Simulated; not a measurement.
# How long does r²SCAN take for Mg3Cd2O5?

The system is a crystal of composition Mg3Cd2O5. A run at the r²SCAN level (10 atoms, 12×12×12 k mesh) finished in 4.8 min, on 4 threads of an Intel Xeon at 2.5 GHz (Skylake/Cascade Lake).

Cell: 10 atoms, space group R-3m, edges of 13.249 Å, angles of 13.6°, 11.19 Å³ per atom. Single points with forces, stress, bands on a path, DOS, Bader charges, populations and fields on a grid, run with an electronic-structure code. Settings: a 12×12×12 k mesh; no spin polarisation. Hardware for each run: 4 threads of an Intel Xeon at 2.5 GHz (Skylake/Cascade Lake).

| Method | Basis | Gap (eV) | Pressure (GPa) | Largest force (eV/Å) | Wall time |
| --- | --- | --- | --- | --- | --- |
| PBE | PAW, 420 eV | 1.21 | 0.0 | 0.003 | 3.0 min |
| r²SCAN | PAW, 500 eV | 1.72 | −5.3 | 0.162 | 4.8 min |

No cost ratio is given, since the runs differ in settings.

The r²SCAN run was launched with `dft run input.yaml --threads 4 --pin off --max-ram 8192MiB --backend cpu --events-out ev --progress --plain --runs-dir out`.

Each time is the wall time of a single run on a host shared with other jobs, which makes it rough. The program was a development build of December 2026, and later builds may differ in speed. Gaps are read on the k mesh, which can miss the band edges. Results belong to these settings; their convergence is not shown here.
